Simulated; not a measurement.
# What BLYP and CCSD(T) cost for C3H7AlSi

C3H7AlSi (SMILES [CH3][AlH][C]1=C[SiH2]1) has 12 atoms, and is taken here as neutral and with spin multiplicity 1. A run at the CCSD(T)/def2-TZVPP level (275 basis functions) finished in 1.8 min, on 4 threads of an Arm Neoverse V2. Every run below took under five minutes.

Neighbour distances include: Si–C 1.80 to 1.84 Å, Al–C 1.94 to 1.95 Å, C–C 1.34 Å, Si–H 1.48 Å. Single points, computed with an electronic-structure code. Each one ran with 4 threads of an Arm Neoverse V2.

| Method | Basis | Energy (hartree) | Correlation energy (hartree) | HOMO–LUMO gap (eV) | Dipole (D) | Wall time | Notes |
| --- | --- | --- | --- | --- | --- | --- | --- |
| BLYP-D4 | def2-TZVPP (275 functions) | −650.40110 | – | 2.99 | – | 2.0 s |  |
| revPBE-D4 | def2-TZVPP (275 functions) | −650.32149 | – | 3.04 | – | 1.9 s |  |
| B97M-V | def2-TZVPP (275 functions) | −650.32293 | – | 3.38 | – | 8.0 s |  |
| r²SCAN-D4 | def2-TZVPP (275 functions) | −650.31698 | – | 3.39 | 1.14 | 4.3 s | also forces |
| HF | def2-TZVP (209 functions) | −648.52182 | – | – | – | 0.60 s | density fitting |
| HSE06-D4 | def2-TZVPP (275 functions) | −650.04341 | – | 4.15 | – | 3.0 s |  |
| PBE0-D4 | def2-TZVPP (275 functions) | −650.06392 | – | 4.92 | – | 2.6 s |  |
| r²SCAN0-D4 | def2-TZVPP (275 functions) | −650.29706 | – | 5.16 | – | 4.5 s |  |
| PBE-QIDH | def2-TZVPP (275 functions) | −649.86272 | – | – | – | 4.9 s | 13 frozen orbitals |
| MP2 | def2-QZVPP (521 functions) | −649.27625 | −0.73101 | – | – | 19 s | 13 frozen orbitals |
| RPA@PBE | def2-TZVPP (275 functions) | −649.66457 | −1.19631 | – | – | 6.0 s | 13 frozen orbitals |
| CCSD(T) | def2-TZVPP (275 functions) | −649.29324 | −0.76936 | – | – | 1.8 min | 13 frozen orbitals |

With matching settings and hardware, PBE-QIDH/def2-TZVPP took about 2.4 times as long as BLYP-D4/def2-TZVPP, RPA@PBE/def2-TZVPP about 2.9 times and CCSD(T)/def2-TZVPP about 51 times. No ratio to BLYP-D4/def2-TZVPP is drawn for r²SCAN-D4/def2-TZVPP or MP2/def2-QZVPP, since the runs differ in settings.

The CCSD(T)/def2-TZVPP run was launched with `dft run in.yaml --threads 4 --pin off --events-out ev --progress --plain --max-ram 10444MiB`.

Each time is the wall time of a single run on a host shared with other jobs, which makes it rough. The program was a development build of December 2026, and later builds may differ in speed. Unless noted, its times include a search for a lower state from other starts. The results hold for the settings shown, and need not be converged.
